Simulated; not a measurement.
# How long does r²SCAN take for C2H3GaOZn?

C2H3GaOZn has 8 atoms, and is taken here as neutral and with spin multiplicity 1. A run at the r²SCAN-D4/def2-SVP level (120 basis functions) finished in 3.9 s, on 2 threads of an Intel Xeon at 2.5 GHz (Skylake/Cascade Lake). Every run below took under ten seconds.

Neighbour distances include: Ga–O 1.76 Å, Zn–C 1.97 Å, C–O 1.39 Å, C–C 1.32 Å. Single points, run with an electronic-structure code. Each one ran with 2 threads of an Intel Xeon at 2.5 GHz (Skylake/Cascade Lake).

| Method | Basis | Energy (hartree) | Wall time | Notes |
| --- | --- | --- | --- | --- |
| r²SCAN-D4 | def2-SVP (120 functions) | −3856.73477 | 3.9 s | no search from other starts |
| HF | STO-3G (54 functions) | −3808.43514 | 8.1 s |  |

No cost ratio is given, since the runs differ in settings.

The r²SCAN-D4/def2-SVP run was launched with `dft run input.yaml --threads 2 --pin off --max-ram 4350MiB --events-out events.jsonl --progress --plain --runs-dir runs`.

Each time is the wall time of a single run on a shared host, where other jobs can slow it. The program was a development build of December 2026, and later builds may differ in speed. Unless noted, its times include a search for a lower state from other starts. The results hold for the settings shown, and need not be converged.
